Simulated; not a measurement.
# The cost of calculations on C2H5Sn

C2H5Sn (SMILES [CH2]=[Sn][CH3]) has 8 atoms, and is taken here as neutral and with spin multiplicity 2. A run at the CCSD(T)/def2-SVP level (79 basis functions) needed 50 s, on 1 thread of an Intel Xeon at 2.5 GHz (Skylake/Cascade Lake). Every run below took under a minute.

Neighbour distances: Sn–C 2.16 to 2.23 Å, C–H 1.11 Å. Single points, run with an electronic-structure code. Settings: unrestricted; core potential. Hardware for each run: 1 thread of an Intel Xeon at 2.5 GHz (Skylake/Cascade Lake).

| Method | Basis | Energy (hartree) | Correlation energy (hartree) | Dipole (D) | Wall time | Notes |
| --- | --- | --- | --- | --- | --- | --- |
| PBE0 | def2-TZVPD (175 functions) | −293.37126 | – | 0.20 | 28 s | also forces |
| MP2 | def2-TZVPP (182 functions) | −292.59186 | −0.63025 | – | 35 s | 6 frozen orbitals |
| CCSD(T) | def2-SVP (79 functions) | −292.27882 | −0.41426 | – | 50 s | 6 frozen orbitals |

No ratio to PBE0/def2-TZVPD is drawn for MP2/def2-TZVPP or CCSD(T)/def2-SVP, since the runs differ in settings. ⟨S²⟩ of the unrestricted determinant reaches 0.95, against 0.75 for a pure spin state.

Another geometry was used too. Neighbour distances: Sn–C 2.19 to 2.26 Å, C–H 1.08 to 1.09 Å. Single point, computed with an electronic-structure code. Settings: def2-SVP (79 functions); unrestricted; no search from other starts; core potential. r²SCAN-D4 took 7.8 s on 1 thread of an Intel Xeon at 2.5 GHz (Skylake/Cascade Lake). Result: energy −293.39780 hartree.

The CCSD(T)/def2-SVP run was launched with `dft run input.yaml --threads 1 --pin off --max-ram 2610MiB --events-out events.jsonl --progress --plain --runs-dir runs`.

Each time is the wall time of a single run on a host shared with other jobs, which makes it rough. The program was a development build of December 2026, and later builds may differ in speed. Unless noted, its times include a search for a lower state from other starts. Results belong to these settings; their convergence is not shown here.
